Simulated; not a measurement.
# Timings for C9H17HfNO: BLYP, CCSD(T) and more

C9H17HfNO has 29 atoms, and is taken here as neutral and with spin multiplicity 1. A run at the CCSD(T)/def2-TZVPP level (635 basis functions) finished in 3.2 min, on one NVIDIA H100 GPU and 11 threads of an AMD EPYC 7R13 (Zen 3). Every run below took under five minutes.

Neighbour distances include: Hf–O 1.93 Å, Hf–N 2.05 Å, Hf–C 2.25 to 2.92 Å, C–O 1.38 Å. Single points, run with an electronic-structure code. Settings: core potential. Each run used one NVIDIA H100 GPU and 11 threads of an AMD EPYC 7R13 (Zen 3).

| Method | Basis | Energy (hartree) | Correlation energy (hartree) | HOMO–LUMO gap (eV) | Dipole (D) | Wall time | Notes |
| --- | --- | --- | --- | --- | --- | --- | --- |
| BLYP-D4 | def2-TZVPP (635 functions) | −531.29067 | – | 4.02 | – | 10 s |  |
| revPBE-D4 | def2-TZVPP (635 functions) | −531.45837 | – | 4.02 | – | 7.5 s |  |
| B97M-V | def2-TZVPP (635 functions) | −531.48893 | – | 4.47 | – | 10 s |  |
| r²SCAN-D4 | def2-TZVPP (635 functions) | −531.24140 | – | 4.38 | 1.59 | 12 s | also forces |
| CAM-B3LYP-D4 | def2-TZVPP (635 functions) | −531.20944 | – | 8.44 | – | 10 s |  |
| HSE06-D4 | def2-TZVPP (635 functions) | −530.89145 | – | 5.28 | – | 7.5 s |  |
| PBE0-D4 | def2-TZVPP (635 functions) | −530.92208 | – | 6.06 | – | 6.0 s |  |
| B2PLYP | def2-TZVPP (635 functions) | −530.96490 | – | – | – | 11 s | 11 frozen orbitals |
| MP2 | def2-QZVPP (1218 functions) | −530.30305 | −2.49663 | – | – | 11 s | 11 frozen orbitals |
| RPA@PBE | def2-TZVPP (635 functions) | −531.33960 | −3.68860 | – | – | 20 s | 11 frozen orbitals |
| CCSD(T) | def2-TZVPP (635 functions) | −530.27347 | −2.48933 | – | – | 3.2 min | 11 frozen orbitals |

No ratio to BLYP-D4/def2-TZVPP is drawn for the higher levels, because of different settings or a GPU on a shared host.

The CCSD(T)/def2-TZVPP run was launched with `dft run in.yaml --threads 11 --pin off --events-out ev --progress --plain --max-ram 174080MiB --backend cuda --devices 0, --max-vram 75GiB`.

Times are wall-clock times, each measured once on a shared host, where other jobs can slow it. The times of the program are those of a development build of December 2026. Unless noted, its times include a search for a lower state from other starts. Results belong to these settings; their convergence is not shown here.
